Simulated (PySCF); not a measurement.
# GeNH3F4 at 3 levels of theory: results, times and hardware

GeNH3F4 (SMILES [NH3+][Ge-]([F])([F])([F])[F]) has 9 atoms, and is taken here as neutral and with spin multiplicity 1. A run at the ωB97X-D3(BJ)/ma-def2-TZVP level (245 basis functions) finished in 15 s in PySCF, on 1 thread of an Arm Neoverse V1. Every run below took under a minute.

Neighbour distances: Ge–F 1.74 Å, Ge–N 2.10 Å, N–H 1.02 Å. Single points, computed with PySCF 2.14.0 (with in-house routines). Settings: density fitting. Hardware for each run: 1 thread of an Arm Neoverse V1.

| Method | Basis | Energy (hartree) | HOMO–LUMO gap (eV) | Dipole (D) | Wall time |
| --- | --- | --- | --- | --- | --- |
| BP86 | ma-def2-TZVP (245 functions) | −2533.58054 | 6.67 | 6.61 | 27 s |
| B97-2 | cc-pVDZ (112 functions) | −2533.47597 | 9.43 | 6.80 | 4.5 s |
| ωB97X-D3(BJ) | ma-def2-TZVP (245 functions) | −2533.31917 | 13.58 | 6.76 | 15 s |

With matching settings and hardware, ωB97X-D3(BJ)/ma-def2-TZVP took about 0.54 times as long as BP86/ma-def2-TZVP. A ratio under one can come from fewer iterations or a quieter host. No ratio to BP86/ma-def2-TZVP is drawn for B97-2/cc-pVDZ, since the runs differ in settings.

Times are wall-clock times, each measured once on a host shared with other jobs, which makes it rough. The results hold for the settings shown, and need not be converged.
